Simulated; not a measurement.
# What HF and PBE0 cost for NaClF

NaClF has 3 atoms, and is taken here as neutral and with spin multiplicity 2. A run at the PBE0-D4/def2-TZVPD level (121 basis functions) took 21 s, on 1 thread of an Arm Neoverse N1. Every run below took under a minute.

Neighbour distances: Na–F 1.81 Å. No bond of normal length joins NaF and Cl, which come within 2.79 Å. Single point with forces, run with an electronic-structure code. Settings: def2-TZVPD (121 functions); unrestricted. PBE0-D4 took 21 s on 1 thread of an Arm Neoverse N1. Result: energy −722.03203 hartree, dipole 9.42 D.

Another geometry was used too. Neighbour distances: Na–F 2.35 Å. No bond of normal length joins Cl and NaF, which come within 2.90 Å. Single point with forces, run with an electronic-structure code. Settings: def2-TZVPD (121 functions); unrestricted. HF took 11 s on 1 thread of an Arm Neoverse V2. Result: energy −720.83541 hartree, dipole 11.15 D.

The PBE0-D4 run was launched with `dft run input.yaml --threads 1 --pin off --max-ram 2560MiB --backend cpu --events-out ev --progress --plain --runs-dir out`.

Each time is the wall time of a single run on a shared host, where other jobs can slow it. The program was a development build of December 2026, and later builds may differ in speed. Unless noted, its times include a search for a lower state from other starts. The results hold for the settings shown, and need not be converged.
